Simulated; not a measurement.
# What r²SCAN and HSE06 cost for Ga6Al26N32

The system is an interface cell of composition Ga6Al26N32. A run at the HSE06 level (64 atoms, 3×4×1 k mesh) finished in 40 s, on one NVIDIA GB200 GPU and 8 threads of an Arm Neoverse V2. Every run below took under a minute.

Cell: 64 atoms, edges of 5.073, 3.114 and 43.278 Å, angles of 90°. Single points with forces, populations and analysis of states, computed with an electronic-structure code. Settings: a 3×4×1 k mesh; no spin polarisation. Each one ran with one NVIDIA GB200 GPU and 8 threads of an Arm Neoverse V2.

| Method | Basis | Gap (eV) | Largest force (eV/Å) | Wall time |
| --- | --- | --- | --- | --- |
| r²SCAN | PAW, 500 eV | 3.21 | 0.079 | 3.6 s |
| HSE06 | PAW, 420 eV | 4.07 | 0.066 | 40 s |

No cost ratio is given, since the runs differ in settings.

The HSE06 run was launched with `dft run in.yaml --threads 8 --pin off --max-ram 118750MiB --runs-dir r --events-out ev --progress --plain --backend cuda --devices 0, --max-vram 170GiB`.

Times are wall-clock times, each measured once on a shared host, where other jobs can slow it. Other jobs may have used the GPU too. The times of the program are those of a development build of December 2026. Gaps lie between the cell's highest filled and lowest empty level on the k mesh. The results hold for the settings shown, and need not be converged.
